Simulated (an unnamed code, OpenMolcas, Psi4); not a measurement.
# What PBE and CCSD(T) cost for SnHOClF2

SnHOClF2 (SMILES [OH][Sn]([F])([F])[Cl]) has 6 atoms, and is taken here as neutral and with spin multiplicity 3, which need not be its ground state. A run at the CCSD(T)/def2-SVP level (91 basis functions) needed 6.1 min in the unnamed code, on 1 thread of an Arm Neoverse V2.

Neighbour distances: Sn–Cl 2.28 Å, Sn–F 1.88 to 1.89 Å, Sn–O 1.92 Å, O–H 0.96 Å. Single points, computed with the unnamed code. Settings: def2-SVP (91 functions); unrestricted; core potential. Each run used 1 thread of an Arm Neoverse V2.

| Method | Energy (hartree) | Correlation energy (hartree) | Wall time | Notes |
| --- | --- | --- | --- | --- |
| PBE | −949.11158 | – | 71 s |  |
| SVWN5 | −945.95898 | – | 27 s |  |
| r²SCAN | −949.49065 | – | 2.0 min |  |
| HF | −946.70685 | – | 38 s |  |
| B3LYP | −949.63145 | – | 73 s |  |
| HSE06 | −949.11283 | – | 71 s |  |
| PBE0 | −949.13192 | – | 50 s |  |
| B2PLYP | −948.90342 | – | 45 s | 12 frozen orbitals |
| MP2 | −947.46603 | −0.75918 | 40 s | 12 frozen orbitals |
| RPA@PBE0 | −947.74719 | −1.11893 | 80 s | 12 frozen orbitals |
| CCSD(T) | −947.51137 | −0.80452 | 6.1 min | 12 frozen orbitals |

No ratio to PBE is drawn for the higher levels, because of different settings or searches for a lower state. MP2 gives 94 % of the correlation energy of CCSD(T).

The geometry is the same as above. Single points, run with Psi4 1.11. Settings: def2-SVP (91 functions); unrestricted; core potential.

| Method | Energy (hartree) | Correlation energy (hartree) | Dipole (D) | Notes |
| --- | --- | --- | --- | --- |
| HF | −946.67593 | – | 6.84 | also forces |
| B3LYP | −949.63146 | – | 4.32 | also forces |
| B2PLYP | −948.90345 | – | – | 12 frozen orbitals; density fitting for correlation |
| MP2 | −947.46133 | −0.78445 | – | 12 frozen orbitals |
| MP3 | −947.46770 | −0.79177 | – | 12 frozen orbitals |
| CCSD | −947.48398 | −0.80805 | – | 12 frozen orbitals |

No ratio to HF is drawn for the higher levels, since the runs differ in hardware or settings. The T1 diagnostic reaches 0.079, so coupled cluster is less dependable here than usual.

The geometry is the same as above. Single points, run with OpenMolcas 26.06. Settings: def2-SVP (91 functions); unrestricted; core potential. Each run used 1 thread of an Intel Xeon 6975P-C (Granite Rapids).

| Method | Energy (hartree) | Dipole (D) |
| --- | --- | --- |
| SVWN5 | −945.95898 | 6.15 |
| r²SCAN | −949.49065 | 4.05 |
| HF | −946.70685 | 6.17 |
| B3LYP | −949.63145 | 4.32 |

The CCSD(T) run was launched with `dft run job.yaml --threads 1 --pin off --max-ram 3480MiB --events-out events.jsonl --progress --plain --runs-dir runs`.

Each time is the wall time of a single run on a host shared with other jobs, which makes it rough. The unnamed code was a development build of December 2026, and later builds may differ in speed. Unless noted, its times include a search for a lower state from other starts. Results belong to these settings; their convergence is not shown here.
